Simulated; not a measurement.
# What PBE and HSE06 cost for MgGa63As63

The system is a supercell of composition MgGa63As63. A run at the HSE06 level (127 atoms, 1×1×1 k mesh) finished in 68 s, on one NVIDIA H100 GPU and 4 threads of an AMD EPYC 7R13 (Zen 3), building on an earlier run.

Cell: 127 atoms, edges of 16.023 Å, angles of 60°, 22.90 Å³ per atom. Single points with forces, run with an electronic-structure code. Settings: no spin polarisation. Each one ran with one NVIDIA H100 GPU and 4 threads of an AMD EPYC 7R13 (Zen 3).

| Method | Basis | k mesh | Gap (eV) | Largest force (eV/Å) | Wall time | Notes |
| --- | --- | --- | --- | --- | --- | --- |
| PBE | PAW (an earlier set), 420 eV | 2×2×2 shifted | 0.46 | 0.092 | 73 s | started from an earlier run; also populations and analysis of states |
| r²SCAN | PAW (an earlier set), 500 eV | 2×2×2 shifted | 0.62 | 0.202 | 26 s |  |
| HSE06 | PAW (an earlier set), 420 eV | 1×1×1 | – | 0.316 | 68 s | started from an earlier run; also populations and analysis of states |

No ratio to PBE is drawn for r²SCAN or HSE06, since the runs differ in settings. At one k point in this cell, the results of HSE06 may be off.

Each time is the wall time of a single run on a shared host, where other jobs can slow it. Other jobs may have used the GPU too. The times of the program are those of a development build of December 2026. Gaps lie between the cell's highest filled and lowest empty level on the k mesh. Results belong to these settings; their convergence is not shown here.
